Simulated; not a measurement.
# Te2Se3 at 6 levels of theory: results, times and hardware

Te2Se3 has 5 atoms, and is taken here as neutral and with spin multiplicity 1. A run at the CCSD(T)/def2-SVP level (148 basis functions) finished in 1.9 min, on 4 threads of an Intel Xeon at 2.5 GHz, building on an earlier run. Every run below took under five minutes.

Neighbour distances: Te–Te 2.95 Å, Te–Se 2.41 to 2.81 Å, Se–Se 2.34 Å. Single points, run with an electronic-structure code. Settings: no search from other starts; core potential; started from an earlier run. Each one ran with 4 threads of an Intel Xeon at 2.5 GHz.
- PBE-D4 (def2-TZVP, 244 functions; also forces): 9.5 s; energy −7739.74025 hartree, HOMO–LUMO gap 0.89 eV, dipole 1.59 D
- r²SCAN-D4 (def2-TZVP, 244 functions): 16 s; energy −7740.97876 hartree, HOMO–LUMO gap 1.04 eV
- LC-ωPBE (def2-TZVP, 244 functions): 16 s; energy −7739.81207 hartree, HOMO–LUMO gap 6.37 eV
- PBE0-D4 (def2-TZVP, 244 functions): 28 s; energy −7739.97369 hartree, HOMO–LUMO gap 2.32 eV
- ωB97M-V (def2-TZVP, 244 functions): 44 s; energy −7740.31318 hartree, HOMO–LUMO gap 5.86 eV
- CCSD(T) (def2-SVP, 148 functions; 35 frozen orbitals): 1.9 min; energy −7733.63418 hartree, correlation energy −0.99411 hartree

No ratio to PBE-D4/def2-TZVP is drawn for the higher levels, since the runs differ in settings.

The CCSD(T)/def2-SVP run was launched with `dft run in.yaml --threads 4 --pin off --events-out ev --progress --plain --max-ram 8704MiB`.

Each time is the wall time of a single run on a host shared with other jobs, which makes it rough. The program was a development build of December 2026, and later builds may differ in speed. The results hold for the settings shown, and need not be converged.
